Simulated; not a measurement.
# Timings for GeSiH2BrF: r²SCAN, CCSD(T) and more

GeSiH2BrF (SMILES F[SiH]1[GeH-][Br+]1) has 6 atoms, and is taken here as neutral and with spin multiplicity 1. A run at the CCSD(T)/def2-SVP level (106 basis functions) took 11 s, on 2 threads of an Intel Xeon at 2.7 GHz. Every run below took under a minute.

Neighbour distances include: Ge–Br 2.78 Å, Si–Br 2.34 Å, Ge–Si 2.39 Å, Si–F 1.63 Å. Single points, run with an electronic-structure code. Hardware for each run: 2 threads of an Intel Xeon at 2.7 GHz.

| Method | Basis | Energy (hartree) | Correlation energy (hartree) | HOMO–LUMO gap (eV) | Dipole (D) | Wall time | Notes |
| --- | --- | --- | --- | --- | --- | --- | --- |
| PBE0 | def2-TZVPD (212 functions) | −5041.05679 | – | 4.77 | 1.41 | 13 s | also forces |
| MP2 | def2-TZVPP (197 functions) | −5038.32911 | −0.88024 | – | – | 7.2 s | 24 frozen orbitals |
| CCSD(T) | def2-SVP (106 functions) | −5037.39160 | −0.76201 | – | – | 11 s | 24 frozen orbitals |

No ratio to PBE0/def2-TZVPD is drawn for MP2/def2-TZVPP or CCSD(T)/def2-SVP, since the runs differ in settings.

Another geometry was used too. Neighbour distances include: Ge–Br 2.54 Å, Si–Br 2.58 Å, Ge–Si 2.39 Å, Si–F 1.62 Å. Single point, computed with an electronic-structure code. Settings: def2-SVP (106 functions); no search from other starts. r²SCAN-D4 took 2.3 s on 2 threads of an Intel Xeon at 2.7 GHz. Result: energy −5040.93083 hartree.

The CCSD(T)/def2-SVP run was launched with `dft run input.yaml --threads 2 --pin off --max-ram 4350MiB --events-out events.jsonl --progress --plain --runs-dir runs`.

Each time is the wall time of a single run on a shared host, where other jobs can slow it. The times of the program are those of a development build of December 2026. Unless noted, its times include a search for a lower state from other starts. The results hold for the settings shown, and need not be converged.
